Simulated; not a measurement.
# Timings for C5H5Cl2F: HF and r²SCAN

C5H5Cl2F (SMILES FC=CCC=C(Cl)Cl) has 13 atoms, and is taken here as neutral and with spin multiplicity 1. A run at the r²SCAN-D4/def2-SVP level (145 basis functions) took 2.0 s, on 4 threads of an Arm Neoverse V1. Every run below took under ten seconds.

Neighbour distances: C–Cl 1.72 Å, C–F 1.34 Å, C–C 1.32 to 1.50 Å, C–H 1.08 to 1.09 Å. Single points, run with an electronic-structure code. Hardware for each run: 4 threads of an Arm Neoverse V1.

| Method | Basis | Energy (hartree) | Wall time | Notes |
| --- | --- | --- | --- | --- |
| r²SCAN-D4 | def2-SVP (145 functions) | −1213.00238 | 2.0 s | no search from other starts |
| HF | STO-3G (53 functions) | −1197.04644 | 0.22 s |  |

No ratio is drawn from the two times, since the runs differ in settings.

The r²SCAN-D4/def2-SVP run was launched with `dft run input.yaml --threads 4 --pin off --max-ram 7830MiB --events-out events.jsonl --progress --plain --runs-dir runs`.

Each time is the wall time of a single run on a shared host, where other jobs can slow it. The times of the program are those of a development build of December 2026. Unless noted, its times include a search for a lower state from other starts. Results belong to these settings; their convergence is not shown here.
